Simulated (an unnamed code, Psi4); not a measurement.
# How long does CCSD take for BH3Br?

BH3Br (SMILES [BH3-]Br) has 5 atoms, and is taken here with a charge of −1 and with spin multiplicity 3, which need not be its ground state. A run at the CCSD/def2-TZVP level (97 basis functions) finished in 1.9 min in Psi4, on 1 thread of an Intel Xeon Platinum 8488C (Sapphire Rapids).

Neighbour distances: B–Br 2.03 Å, B–H 1.21 Å. Single points, run with the unnamed code. Settings: STO-3G (26 functions); unrestricted. Each one ran with 1 thread of an Arm Neoverse V1.

| Method | Energy (hartree) | Correlation energy (hartree) | Notes |
| --- | --- | --- | --- |
| PBE | −2571.43423 | – |  |
| SVWN5 | −2567.83529 | – |  |
| r²SCAN | −2571.99555 | – |  |
| HF | −2570.31273 | – |  |
| B3LYP | −2571.91962 | – |  |
| HSE06 | −2571.65921 | – |  |
| PBE0 | −2571.66153 | – |  |
| B2PLYP | −2571.51154 | – | 10 frozen orbitals |
| MP2 | −2570.34846 | −0.03572 | 10 frozen orbitals |
| CCSD(T) | −2570.36750 | −0.05477 | 10 frozen orbitals |
| CCSDT | −2570.36774 | −0.05501 | 10 frozen orbitals |
| CCSDT(Q) | −2570.36773 | −0.05500 | 10 frozen orbitals |
| full CI | −2570.36771 | – | 10 frozen orbitals |

No ratio to PBE is drawn for the higher levels, because of different settings or searches for a lower state. CCSDT(Q) lies 0.23 millihartree below CCSD(T).

The geometry is the same as above. Single points, computed with Psi4 1.11. Settings: def2-TZVP (97 functions); unrestricted.

| Method | Energy (hartree) | Correlation energy (hartree) | Wall time | Hardware | Notes |
| --- | --- | --- | --- | --- | --- |
| r²SCAN | −2600.62540 | – | 55 s | 1 thread, Intel Xeon 6975P-C (Granite Rapids) |  |
| PBE0 | −2600.31709 | – | 32 s | 1 thread, Intel Xeon 6975P-C (Granite Rapids) | also forces |
| CCSD | −2599.08710 | −0.44457 | 1.9 min | 1 thread, Intel Xeon Platinum 8488C (Sapphire Rapids) | 10 frozen orbitals |

No ratio to r²SCAN is drawn for PBE0 or CCSD, since the runs differ in hardware or settings. The highest filled level lies above zero in at least one run, where the extra charge is then held only by the finite basis. The T1 diagnostic reaches 0.071, so coupled cluster is less dependable here than usual.

The CCSD/def2-TZVP run was launched with `psi4 --qcschema input.json -n 1 --memory 1600MB`.

Each time is the wall time of a single run on a host shared with other jobs, which makes it rough. The unnamed code was a development build of December 2026. Results belong to these settings; their convergence is not shown here.
